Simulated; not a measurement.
# How long does HSE06 take for Mo24SbHS47?

The system is a supercell of composition Mo24SbHS47 with a charge of −1 per cell. A run at the HSE06 level (73 atoms, 1×1×1 shifted k mesh) took 1.9 min, on one NVIDIA H100 GPU and 4 threads of an AMD EPYC 7R13 (Zen 3), building on an earlier run. Every run below took under five minutes.

Cell: 73 atoms, edges of 10.816, 10.816 and 12.083 Å, angles of 90°, 90° and 120°, 16.77 Å³ per atom. Single points with forces, computed with an electronic-structure code. Settings: spin-polarised; total moment held. Each one ran with one NVIDIA H100 GPU and 4 threads of an AMD EPYC 7R13 (Zen 3).

| Method | Basis | k mesh | Gap (eV) | Largest force (eV/Å) | Net moment (μB) | Wall time | Notes |
| --- | --- | --- | --- | --- | --- | --- | --- |
| PBE | PAW (an earlier set), 420 eV | 2×2×2 shifted | 0.14 | 0.078 | 1.00 | 34 s | started from an earlier run; also populations, field gradients and analysis of states |
| r²SCAN | PAW (an earlier set), 500 eV | 1×1×1 shifted | 0.55 | 0.322 | 1.00 | 24 s |  |
| HSE06 | PAW (an earlier set), 420 eV | 1×1×1 shifted | – | 0.586 | – | 1.9 min | started from an earlier run; also populations, field gradients and analysis of states |

No ratio to PBE is drawn for r²SCAN or HSE06, since the runs differ in settings. At one k point in this cell, the results of HSE06 may be off.

Each time is the wall time of a single run on a host shared with other jobs, which makes it rough. Other jobs may have used the GPU too. The times of the program are those of a development build of December 2026. With spin, its times can include a search for a lower state. Gaps lie between the cell's highest filled and lowest empty level on the k mesh. Results belong to these settings; their convergence is not shown here.
